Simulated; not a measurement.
# CH4SeSn: results and run times by method

CH4SeSn has 7 atoms, and is taken here as neutral and with spin multiplicity 1. A run at the r²SCAN-D4/def2-SVP level (92 basis functions) finished in 1.2 s, on 2 threads of an Arm Neoverse V2.

Neighbour distances: Sn–Se 2.47 Å, Sn–C 2.22 Å, C–Se 2.01 Å, C–H 1.09 Å. No bond of normal length joins CH2SeSn, H and H, which come within 0.81 Å. Single points, run with an electronic-structure code. Hardware for each run: 2 threads of an Arm Neoverse V2.

| Method | Basis | Energy (hartree) | Wall time | Notes |
| --- | --- | --- | --- | --- |
| r²SCAN-D4 | def2-SVP (92 functions) | −2656.06117 | 1.2 s | no search from other starts; core potential |
| HF | STO-3G (54 functions) | −8376.52223 | 0.38 s |  |

No ratio is drawn from the two times, since the runs differ in settings.

The r²SCAN-D4/def2-SVP run was launched with `dft run input.yaml --threads 2 --pin off --max-ram 4350MiB --events-out events.jsonl --progress --plain --runs-dir runs`.

Times are wall-clock times, each measured once on a shared host, where other jobs can slow it. The times of the program are those of a development build of December 2026. Unless noted, its times include a search for a lower state from other starts. The results hold for the settings shown, and need not be converged.
